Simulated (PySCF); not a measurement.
# How long does PBE0 take for C4H11NOSi?

C4H11NOSi (SMILES CCN(C)C(=O)[SiH3]) has 18 atoms, and is taken here as neutral and with spin multiplicity 1. An NMR calculation at the PBE0/def2-SVP level (157 basis functions) needed 15 s in PySCF, on 1 thread of an Arm Neoverse V2. Every run below took under a minute.

Neighbour distances include: Si–C 1.92 Å, C–O 1.23 Å, C–N 1.35 to 1.45 Å, C–C 1.53 Å. NMR calculations, computed with PySCF 2.14.0 (with in-house routines). Settings: density fitting. Hardware for each run: 1 thread of an Arm Neoverse V2.

| Method | Basis | Mean C shielding (ppm) | Mean H shielding (ppm) | HOMO–LUMO gap (eV) | Wall time | Notes |
| --- | --- | --- | --- | --- | --- | --- |
| BP86 | pcSseg-1 (181 functions) | 114.9 | 28.67 | 4.48 | 17 s | continuum solvent, chloroform |
| PBE0 | def2-SVP (157 functions) | 131.2 | 29.01 | 6.80 | 15 s |  |

No cost ratio is given, since the runs differ in settings.

Times are wall-clock times, each measured once on a shared host, where other jobs can slow it. Results belong to these settings; their convergence is not shown here.
